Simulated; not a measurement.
# Timings for C2H8GeSi: BLYP, CCSD(T) and more

C2H8GeSi (SMILES [CH3][GeH]1[CH2][SiH2]1) has 12 atoms, and is taken here as neutral and with spin multiplicity 1. A run at the CCSD(T)/def2-TZVPP level (264 basis functions) needed 3.6 min, on 4 threads of an Arm Neoverse V1. Every run below took under five minutes.

Neighbour distances include: Ge–Si 2.30 Å, Ge–C 1.95 to 2.00 Å, Si–C 1.89 Å, Ge–H 1.53 Å. Single points, run with an electronic-structure code. Each run used 4 threads of an Arm Neoverse V1.

| Method | Basis | Energy (hartree) | Correlation energy (hartree) | HOMO–LUMO gap (eV) | Dipole (D) | Wall time | Notes |
| --- | --- | --- | --- | --- | --- | --- | --- |
| BLYP-D4 | def2-TZVPP (264 functions) | −2447.54143 | – | 4.46 | – | 2.5 s |  |
| revPBE-D4 | def2-TZVPP (264 functions) | −2447.30954 | – | 4.55 | – | 2.5 s |  |
| B97M-V | def2-TZVPP (264 functions) | −2447.07089 | – | 4.93 | – | 13 s |  |
| r²SCAN-D4 | def2-TZVPP (264 functions) | −2447.44439 | – | 4.99 | 0.93 | 6.0 s | also forces |
| HSE06-D4 | def2-TZVPP (264 functions) | −2447.03955 | – | 5.58 | – | 4.3 s |  |
| LC-ωPBE | def2-TZVPP (264 functions) | −2447.11488 | – | 10.88 | – | 3.3 s |  |
| PBE0-D4 | def2-TZVPP (264 functions) | −2447.05163 | – | 6.34 | – | 3.9 s |  |
| PBE-QIDH | def2-TZVPP (264 functions) | −2446.62006 | – | – | – | 7.0 s | 16 frozen orbitals |
| MP2 | def2-QZVPP (513 functions) | −2445.77662 | −1.03115 | – | – | 31 s | 16 frozen orbitals |
| RPA@PBE | def2-TZVPP (264 functions) | −2445.87780 | −1.24796 | – | – | 6.5 s | 16 frozen orbitals |
| CCSD(T) | def2-TZVPP (264 functions) | −2445.50426 | −0.81286 | – | – | 3.6 min | 16 frozen orbitals |

With matching settings and hardware, PBE-QIDH/def2-TZVPP took about 2.8 times as long as BLYP-D4/def2-TZVPP, RPA@PBE/def2-TZVPP about 2.6 times and CCSD(T)/def2-TZVPP about 86 times. No ratio to BLYP-D4/def2-TZVPP is drawn for r²SCAN-D4/def2-TZVPP or MP2/def2-QZVPP, since the runs differ in settings.

The CCSD(T)/def2-TZVPP run was launched with `dft run in.yaml --threads 4 --pin off --events-out ev --progress --plain --max-ram 10444MiB`.

Times are wall-clock times, each measured once on a host shared with other jobs, which makes it rough. The times of the program are those of a development build of December 2026. Unless noted, its times include a search for a lower state from other starts. The results hold for the settings shown, and need not be converged.
